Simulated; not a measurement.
# What PBE and CCSD(T) cost for C3H6OSe

C3H6OSe (SMILES C[Se]C(C)=O) has 11 atoms, and is taken here as neutral and with spin multiplicity 1. A run at the CCSD(T)/def2-TZVPP level (256 basis functions) took 4.7 min, on 4 threads of an Arm Neoverse V2.

Neighbour distances: C–Se 1.94 Å, C–O 1.20 Å, C–C 1.50 Å, C–H 1.09 Å. Single points, run with an electronic-structure code. Hardware for each run: 4 threads of an Arm Neoverse V2.

| Method | Basis | Energy (hartree) | Correlation energy (hartree) | HOMO–LUMO gap (eV) | Dipole (D) | Wall time | Notes |
| --- | --- | --- | --- | --- | --- | --- | --- |
| PBE-D4 | def2-TZVPP (256 functions) | −2594.19962 | – | 4.14 | 3.79 | 2.6 s | also forces |
| r²SCAN-D4 | def2-TZVPP (256 functions) | −2594.67076 | – | 4.60 | 3.97 | 5.5 s | also forces |
| PBE0-D4 | def2-TZVPP (256 functions) | −2594.28464 | – | 6.32 | – | 3.3 s |  |
| ωB97M-V | def2-TZVPP (256 functions) | −2594.56633 | – | 10.71 | 3.94 | 12 s | also forces |
| ωB97X-V | def2-TZVPP (256 functions) | −2594.50408 | – | 10.91 | – | 8.0 s |  |
| B2PLYP | def2-TZVPP (256 functions) | −2594.24950 | – | – | – | 6.5 s | 13 frozen orbitals |
| MP2 | def2-QZVPP (497 functions) | −2593.29984 | −1.36780 | – | – | 30 s | 13 frozen orbitals |
| CCSD(T) | def2-TZVPP (256 functions) | −2592.96303 | −1.08733 | – | – | 4.7 min | 13 frozen orbitals |

At the same numerical settings on the same kind of machine, r²SCAN-D4/def2-TZVPP took about 2.2 times as long as PBE-D4/def2-TZVPP, and ωB97M-V/def2-TZVPP about 4.7 times. No ratio to PBE-D4/def2-TZVPP is drawn for the other higher levels, since the runs differ in settings.

The CCSD(T)/def2-TZVPP run was launched with `dft run in.yaml --threads 4 --pin off --events-out ev --progress --plain --max-ram 10444MiB`.

Each time is the wall time of a single run on a shared host, where other jobs can slow it. The times of the program are those of a development build of December 2026. Unless noted, its times include a search for a lower state from other starts. The results hold for the settings shown, and need not be converged.
